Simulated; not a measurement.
# What PBEsol and HSE06 cost for Ba2HfZrO6

The system is a periodic cell of composition Ba2HfZrO6. A run at the HSE06 level (40 atoms, 1×1×1 k mesh) finished in 13 s, on one NVIDIA GB300 GPU and 8 threads of an Arm Neoverse V2. Every run below took under a minute.

Cell: 40 atoms, edges of 8.338 Å, angles of 90°, 14.49 Å³ per atom. Single point with forces, populations and analysis of states, computed with an electronic-structure code. Settings: plane waves to 420 eV with PAW; a 1×1×1 k mesh; no spin polarisation. HSE06 took 13 s on one NVIDIA GB300 GPU and 8 threads of an Arm Neoverse V2. Result: gap 4.75 eV, largest force 0.150 eV/Å.

Starting cell: 40 atoms, edges of 8.336 Å, angles of 90°, 14.48 Å³ per atom. Relaxation of the atoms and part of the cell, run with an electronic-structure code. Further output: populations. Settings: plane waves to 420 eV with PAW; a 1×1×1 shifted k mesh; no spin polarisation; symmetry off. PBEsol took 5.6 s on one NVIDIA GB300 GPU and 8 threads of an Arm Neoverse V2. Result: relaxed volume 14.49 Å³/atom, gap 4.16 eV.

The HSE06 run was launched with `dft run in.yaml --threads 8 --pin off --max-ram 76000MiB --runs-dir r --events-out ev --progress --plain --backend cuda --devices 0,`.

Times are wall-clock times, each measured once on a shared host, where other jobs can slow it. Other jobs may have used the GPU too. The program was a development build of December 2026, and later builds may differ in speed. Gaps are read on the k mesh, which can miss the band edges. The 1×1×1 mesh is coarse, and a denser one would cost more. The results hold for the settings shown, and need not be converged.
